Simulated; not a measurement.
# C7H14InNO at 3 levels of theory: results, times and hardware

C7H14InNO has 24 atoms, and is taken here with a charge of −1 and with spin multiplicity 2. A run at the PBE0-D4/def2-TZVP level (413 basis functions) took 38 s, on 4 threads of an Intel Xeon Platinum 8488C (Sapphire Rapids). Every run below took under a minute.

Neighbour distances include: In–O 2.20 Å, In–N 2.23 Å, In–C 2.17 to 2.18 Å, C–O 1.28 Å. Single points, run with an electronic-structure code. Settings: def2-TZVP (413 functions); unrestricted; no search from other starts; core potential. Each one ran with 4 threads of an Intel Xeon Platinum 8488C (Sapphire Rapids).
- BLYP-D4 (started from an earlier run): 14 s; energy −595.29135 hartree
- PBE-D4 (started from an earlier run): 12 s; energy −594.96820 hartree
- PBE0-D4: 38 s; energy −595.00017 hartree

No ratio to PBE-D4 is drawn for PBE0-D4, since the runs differ in settings. The highest filled level lies above zero in at least one run, where the extra charge is then held only by the finite basis.

The PBE0-D4 run was launched with `dft run in.yaml --threads 4 --pin off --events-out ev --progress --plain --max-ram 6963MiB`.

Each time is the wall time of a single run on a host shared with other jobs, which makes it rough. The times of the program are those of a development build of December 2026. Results belong to these settings; their convergence is not shown here.
